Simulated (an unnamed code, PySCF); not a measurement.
# Timings for C3H2ClO: PBE, CCSD(T) and more

C3H2ClO (SMILES [O+]#CC=CCl) has 7 atoms, and is taken here with a charge of +1 and with spin multiplicity 1. A run at the CCSD(T)/cc-pVDZ level (84 basis functions) took 27 s in PySCF, on 1 thread of an Intel Xeon at 2.7 GHz.

Neighbour distances: C–Cl 1.64 Å, C–O 1.12 Å, C–C 1.35 to 1.38 Å, C–H 1.09 Å. Single points, computed with PySCF 2.14.0. Each run used 1 thread of an Intel Xeon at 2.7 GHz.

| Method | Basis | Energy (hartree) | Correlation energy (hartree) | HOMO–LUMO gap (eV) | Wall time | Notes |
| --- | --- | --- | --- | --- | --- | --- |
| HF | def2-SVP (84 functions) | −648.51923 | – | 11.84 | 8.1 s | also forces |
| B3LYP | 6-31G* (83 functions) | −650.60245 | – | 5.14 | 31 s | Cartesian functions; also forces |
| PBE0 | def2-SVP (84 functions) | −649.95085 | – | 5.53 | 48 s | also forces |
| ωB97X | def2-SVP (84 functions) | −650.26200 | – | 9.78 | 54 s | also forces |
| CCSD(T) | cc-pVDZ (84 functions) | −649.57522 | −0.73878 | – | 27 s | 9 frozen orbitals |

At the same numerical settings on the same kind of machine, PBE0/def2-SVP took about 6.0 times as long as HF/def2-SVP. No ratio to HF/def2-SVP is drawn for B3LYP/6-31G*, ωB97X/def2-SVP or CCSD(T)/cc-pVDZ, because of different settings or possibly different loads on the hosts.

Neighbour distances at the start: C–Cl 1.64 Å, C–O 1.12 Å, C–C 1.35 to 1.38 Å, C–H 1.09 Å. Geometry optimisations, run with the unnamed code.

| Method | Basis | Energy (hartree) | Hardware | Notes |
| --- | --- | --- | --- | --- |
| PBE | def2-SVP (84 functions) | −649.92265 | 2 threads, Arm Neoverse V2 |  |
| CAM-B3LYP | STO-3G (31 functions) | −643.03965 | 1 thread, Arm Neoverse V2 | no search from other starts |

The CCSD(T)/cc-pVDZ run was launched with `OMP_NUM_THREADS=1 python job.py`.

Each time is the wall time of a single run on a shared host, where other jobs can slow it. The unnamed code was a development build of December 2026. Results belong to these settings; their convergence is not shown here.
